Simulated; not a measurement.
How long does MP2 take for Si4Te4?

Si4Te4 has 8 atoms, and is taken here as neutral and with spin multiplicity 1. A run at the MP2/def2-SVP level (176 basis functions) took 7.5 s, on 4 threads of an Arm Neoverse V2, building on an earlier run. Every run below took under a minute.

Neighbour distances: Si–Te 2.71 Å. Single points, run with an electronic-structure code. Settings: no search from other starts; core potential; started from an earlier run. Each one ran with 4 threads of an Arm Neoverse V2.

Method     Basis                      Energy (hartree)  Correlation energy (hartree)  HOMO–LUMO gap (eV)  Wall time  Notes
BLYP-D4    def2-TZVP (348 functions)  −2230.13157       –                             1.70                11 s
PBE-D4     def2-TZVP (348 functions)  −2229.72345       –                             1.71                13 s       also forces
r²SCAN-D4  def2-TZVP (348 functions)  −2230.58767       –                             1.94                22 s
PBE0-D4    def2-TZVP (348 functions)  −2229.86990       –                             3.11                32 s
MP2        def2-SVP (176 functions)   −2224.24133       −0.83521                      –                   7.5 s      36 frozen orbitals

No ratio to PBE-D4/def2-TZVP is drawn for r²SCAN-D4/def2-TZVP, PBE0-D4/def2-TZVP or MP2/def2-SVP, since the runs differ in settings.

The MP2/def2-SVP run was launched with:
    dft run in.yaml --threads 4 --pin off --events-out ev --progress --plain --max-ram 4787MiB

Times are wall-clock times, each measured once on a shared host, where other jobs can slow it. The program was a development build of December 2026, and later builds may differ in speed. Results belong to these settings; their convergence is not shown here.
